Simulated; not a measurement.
# C5H10N2O: results and run times by method

C5H10N2O (SMILES CC(CC=N)C(N)=O) has 18 atoms, and is taken here as neutral and with spin multiplicity 1. A run at the CCSD(T)/def2-SVP level (162 basis functions) finished in 55 s, on 4 threads of an Arm Neoverse V2. Every run below took under a minute.

Neighbour distances include: C–O 1.23 Å, C–N 1.28 to 1.36 Å, C–C 1.50 to 1.55 Å, N–H 1.02 to 1.03 Å. Single points, run with an electronic-structure code. Each run used 4 threads of an Arm Neoverse V2.

| Method | Basis | Energy (hartree) | Correlation energy (hartree) | HOMO–LUMO gap (eV) | Dipole (D) | Wall time | Notes |
| --- | --- | --- | --- | --- | --- | --- | --- |
| PBE0 | def2-SVPD (243 functions) | −380.59963 | – | 6.21 | 4.90 | 6.6 s | also forces |
| MP2 | def2-TZVPP (388 functions) | −380.55807 | −1.48272 | – | – | 11 s | 8 frozen orbitals |
| CCSD(T) | def2-SVP (162 functions) | −379.95926 | −1.31467 | – | – | 55 s | 8 frozen orbitals |

No ratio to PBE0/def2-SVPD is drawn for MP2/def2-TZVPP or CCSD(T)/def2-SVP, since the runs differ in settings.

Another geometry was used too. Neighbour distances include: C–O 1.21 Å, C–N 1.26 to 1.35 Å, C–C 1.49 to 1.53 Å, N–H 1.01 to 1.02 Å. Single point, run with an electronic-structure code. Settings: def2-SVP (162 functions); no search from other starts. r²SCAN-D4 took 2.0 s on 4 threads of an Arm Neoverse V2. Result: energy −380.79212 hartree.

The CCSD(T)/def2-SVP run was launched with `dft run input.yaml --threads 4 --pin off --max-ram 7830MiB --events-out events.jsonl --progress --plain --runs-dir runs`.

Times are wall-clock times, each measured once on a shared host, where other jobs can slow it. The program was a development build of December 2026, and later builds may differ in speed. Unless noted, its times include a search for a lower state from other starts. The results hold for the settings shown, and need not be converged.
